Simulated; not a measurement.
# The cost of calculations on BaPd2As2

The system is a crystal of composition BaPd2As2. A run at the r²SCAN level (5 atoms, 6×6×5 k mesh) finished in 12 s, on 2 threads of an Intel Xeon 6975P-C (Granite Rapids).

Cell: 5 atoms, space group P4/mmm, edges of 4.376, 4.376 and 5.785 Å, angles of 90°, 22.16 Å³ per atom. Single points with forces, stress and bands on a path, run with an electronic-structure code. Settings: a 6×6×5 k mesh; no spin polarisation.

| Method | Basis | Gap (eV) | Pressure (GPa) | Largest force (eV/Å) | Wall time | Hardware |
| --- | --- | --- | --- | --- | --- | --- |
| BLYP | PAW, 420 eV | none | 8.0 | 1.007 | 38 s | 2 threads, AMD EPYC 7571 |
| RPBE | PAW, 420 eV | none | 4.9 | 0.730 | 39 s | 2 threads, AMD EPYC 7571 |
| r²SCAN | PAW, 500 eV | none | 0.9 | 0.281 | 12 s | 2 threads, Intel Xeon 6975P-C (Granite Rapids) |

No ratio to BLYP is drawn for r²SCAN, since the runs differ in hardware and settings.

The r²SCAN run was launched with `dft run input.yaml --threads 2 --pin off --max-ram 5632MiB --backend cpu --events-out ev --progress --plain --runs-dir out`.

Times are wall-clock times, each measured once on a host shared with other jobs, which makes it rough. The program was a development build of December 2026, and later builds may differ in speed. Results belong to these settings; their convergence is not shown here.
